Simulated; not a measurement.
# Timings for CH4O3SW: MP2 and CCSD(T)

CH4O3SW has 10 atoms, and is taken here as neutral and with spin multiplicity 1. A run at the CCSD(T)/def2-SVP level (126 basis functions) took 44 s, on 2 threads of an Arm Neoverse V1. Every run below took under a minute.

Neighbour distances include: W–S 2.36 Å, W–O 1.70 to 1.86 Å, C–O 1.40 Å, S–H 1.35 Å. Single points, run with an electronic-structure code. Settings: core potential. Each one ran with 2 threads of an Arm Neoverse V1.
- MP2 (def2-TZVPP, 278 functions; 9 frozen orbitals): 10 s; energy −730.56386 hartree, correlation energy −1.58756 hartree
- CCSD(T) (def2-SVP, 126 functions; 9 frozen orbitals): 44 s; energy −729.72731 hartree, correlation energy −1.25754 hartree

No cost ratio is given, since the runs differ in settings.

The CCSD(T)/def2-SVP run was launched with `dft run input.yaml --threads 2 --pin off --max-ram 6090MiB --events-out events.jsonl --progress --plain --runs-dir runs`.

Each time is the wall time of a single run on a host shared with other jobs, which makes it rough. The times of the program are those of a development build of December 2026. Unless noted, its times include a search for a lower state from other starts. Results belong to these settings; their convergence is not shown here.
